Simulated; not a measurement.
# The cost of calculations on ZnS

The system is a periodic cell of composition ZnS. A run at the HSE06 level (54 atoms, 1×1×1 shifted k mesh) needed 43 s, on one NVIDIA H100 GPU and 2 threads of an AMD EPYC 7R13 (Zen 3). Every run below took under a minute.

Cell: 54 atoms, space group F-43m, edges of 11.548 Å, angles of 60°, 20.16 Å³ per atom. Single points with forces, run with an electronic-structure code. Settings: a 1×1×1 shifted k mesh; no spin polarisation. Each run used one NVIDIA H100 GPU and 2 threads of an AMD EPYC 7R13 (Zen 3).

| Method | Basis | Gap (eV) | Pressure (GPa) | Largest force (eV/Å) | Wall time | Notes |
| --- | --- | --- | --- | --- | --- | --- |
| PBE | PAW (an earlier set), 420 eV | 2.53 | – | 0.049 | 2.5 s |  |
| r²SCAN | PAW (an earlier set), 500 eV | 3.06 | −1.6 | 0.046 | 2.7 s | also stress |
| HSE06 | PAW (an earlier set), 420 eV | 3.80 | −0.2 | 0.038 | 43 s | also stress |

No ratio to PBE is drawn for r²SCAN or HSE06, since the runs differ in settings. The gap is 1.27 eV wider with HSE06 than with PBE.

Each time is the wall time of a single run on a shared host, where other jobs can slow it. Other jobs may have used the GPU too. The times of the program are those of a development build of December 2026. Gaps are read on the k mesh, which can miss the band edges. Results belong to these settings; their convergence is not shown here.
